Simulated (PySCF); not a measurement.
# Timings for GeSiH6S2: PBE, B3LYP and more

GeSiH6S2 (SMILES [SiH3][S][GeH2][SH]) has 10 atoms, and is taken here as neutral and with spin multiplicity 1. An NMR calculation at the B3LYP/pcSseg-2 level (276 basis functions) needed 58 s in PySCF, on 1 thread of an Arm Neoverse V1.

Neighbour distances include: Ge–S 2.23 Å, Si–S 2.16 Å, Ge–H 1.54 Å, S–H 1.35 Å. NMR calculations, run with PySCF 2.14.0 (with in-house routines). Settings: pcSseg-2 (276 functions); density fitting.

| Method | Mean H shielding (ppm) | HOMO–LUMO gap (eV) | Wall time | Hardware |
| --- | --- | --- | --- | --- |
| B97-D | 27.00 | 4.68 | 53 s | 1 thread, Arm Neoverse V1 |
| PBE | 26.69 | 4.68 | 51 s | 1 thread, Arm Neoverse V1 |
| B3LYP | 27.10 | 6.23 | 58 s | 1 thread, Arm Neoverse V1 |
| PBE0 | 26.92 | 6.76 | 37 s | 1 thread, Arm Neoverse V2 |

At the same numerical settings on the same kind of machine, B3LYP took about 1.1 times as long as PBE. No ratio to PBE is drawn for PBE0, since the runs differ in hardware.

Times are wall-clock times, each measured once on a host shared with other jobs, which makes it rough. The results hold for the settings shown, and need not be converged.
